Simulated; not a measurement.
# What r²SCAN and PBE0 cost for GeSiNI

GeSiNI has 4 atoms, and is taken here as neutral and with spin multiplicity 3, which need not be its ground state. A run at the PBE0/def2-TZVPD level (193 basis functions) took 50 s, on 1 thread of an Intel Xeon at 2.5 GHz (Skylake/Cascade Lake).

Neighbour distances: Ge–I 2.60 Å, Ge–N 1.82 Å, Si–N 1.59 Å. Single point, run with an electronic-structure code. Settings: def2-TZVPD (193 functions); unrestricted; core potential. PBE0 took 50 s on 1 thread of an Intel Xeon at 2.5 GHz (Skylake/Cascade Lake). Result: energy −2718.51656 hartree.

Another geometry was used too. Neighbour distances: Ge–I 2.62 Å, Ge–N 1.78 Å, Si–N 1.61 Å. Single point, computed with an electronic-structure code. Settings: def2-SVP (90 functions); unrestricted; no search from other starts; core potential. r²SCAN-D4 took 9.9 s on 1 thread of an Intel Xeon at 2.5 GHz (Skylake/Cascade Lake). Result: energy −2718.57440 hartree.

The PBE0/def2-TZVPD run was launched with `dft run input.yaml --threads 1 --pin off --max-ram 2610MiB --events-out events.jsonl --progress --plain --runs-dir runs`.

Each time is the wall time of a single run on a host shared with other jobs, which makes it rough. The program was a development build of December 2026, and later builds may differ in speed. Unless noted, its times include a search for a lower state from other starts. The results hold for the settings shown, and need not be converged.
